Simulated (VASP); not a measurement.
The cost of calculations on Ru2Pt

The system is a crystal of composition Ru2Pt. A run at the r²SCAN level (3 atoms, 10×10×10 k mesh) finished in 4.9 min in VASP, with 1 MPI rank on an Intel Xeon Platinum 8481C (Sapphire Rapids). Every run below took under ten minutes.

Starting cell: 3 atoms, space group Fm-3m, edges of 4.187 Å, angles of 60°, 17.30 Å³ per atom. Relaxation of cell and atoms, computed with VASP 6.6.1. Settings: plane waves to 500 eV with PAW (Pt, Ru_pv); a 14×14×14 k mesh; no spin polarisation. PBE took 5.6 min with 1 MPI rank on an AMD EPYC (Zen 3). Result: relaxed volume 17.28 Å³/atom, no gap.

Another cell: 3 atoms, space group Fm-3m, edges of 3.950 Å, angles of 60°, 14.52 Å³ per atom. Single point, run with VASP 6.6.1. Settings: plane waves to 550 eV with PAW (Pt, Ru_pv); a 10×10×10 k mesh; no spin polarisation. r²SCAN took 4.9 min with 1 MPI rank on an Intel Xeon Platinum 8481C (Sapphire Rapids). Result: no gap, pressure 53.6 GPa.

The time of r²SCAN includes a first step with PBE, which took 62 s.

Each step of the r²SCAN run was launched with:
    mpirun -np 1 vasp_std > vasp.out

Each time is the wall time of a single run on a host shared with other jobs, which makes it rough. Results belong to these settings; their convergence is not shown here.
